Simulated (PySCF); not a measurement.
# Timings for C4H2Tl: PBE, ωB97X and more

C4H2Tl has 7 atoms, and is taken here with a charge of −1 and with spin multiplicity 1. A run at the ωB97X level (92 basis functions) needed 4.6 s in PySCF, on 2 threads of an Arm Neoverse V2, building on an earlier run. Every run below took under ten seconds.

Neighbour distances: Tl–C 2.42 Å, C–C 1.23 Å, C–H 1.08 Å. Single points with forces, run with PySCF 2.14.0. Settings: Tl def2-SVP with ECP60, C def2-SVP, H def2-SVP (92 functions); density fitting; started from an earlier run. Each run used 2 threads of an Arm Neoverse V2.
- BP86: 3.8 s; energy −326.05799 hartree, HOMO–LUMO gap 2.82 eV
- PBE: 3.8 s; energy −325.74184 hartree, HOMO–LUMO gap 2.77 eV
- HF: 1.4 s; energy −323.89912 hartree, HOMO–LUMO gap 8.70 eV
- ωB97X: 4.6 s; energy −325.89463 hartree, HOMO–LUMO gap 8.03 eV

No ratio to PBE is drawn for ωB97X, because of a start from an earlier run.

The ωB97X run was launched with `OMP_NUM_THREADS=2 python run.py`.

Times are wall-clock times, each measured once on a host shared with other jobs, which makes it rough. Results belong to these settings; their convergence is not shown here.
